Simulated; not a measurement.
# C3H8OSi: results and run times by method

C3H8OSi (SMILES OCC=C[SiH3]) has 13 atoms, and is taken here as neutral and with spin multiplicity 3, which need not be its ground state. A run at the revPBE0-D4/aug-cc-pVDZ level (191 basis functions) finished in 22 s, on 4 threads of an Arm Neoverse V1. Every run below took under a minute.

Neighbour distances include: Si–C 1.86 Å, C–O 1.41 Å, C–C 1.33 to 1.49 Å, Si–H 1.49 Å. Single point with forces, run with an electronic-structure code. Settings: aug-cc-pVDZ (191 functions); unrestricted. revPBE0-D4 took 22 s on 4 threads of an Arm Neoverse V1. Result: energy −483.56371 hartree, dipole 1.22 D.

Another geometry was used too. Neighbour distances include: Si–C 2.08 Å, C–O 1.58 Å, C–C 1.49 to 1.67 Å, Si–H 1.66 to 1.67 Å. The geometry need not be a minimum. Single point, computed with an electronic-structure code. Settings: def2-TZVPD (266 functions); unrestricted. SVWN5 took 17 s on 4 threads of an Arm Neoverse V1. Result: energy −480.83369 hartree.

The revPBE0-D4/aug-cc-pVDZ run was launched with `dft run in.yaml --threads 4 --pin off --events-out ev --progress --plain --max-ram 10444MiB`.

Each time is the wall time of a single run on a shared host, where other jobs can slow it. The program was a development build of December 2026, and later builds may differ in speed. Unless noted, its times include a search for a lower state from other starts. Results belong to these settings; their convergence is not shown here.
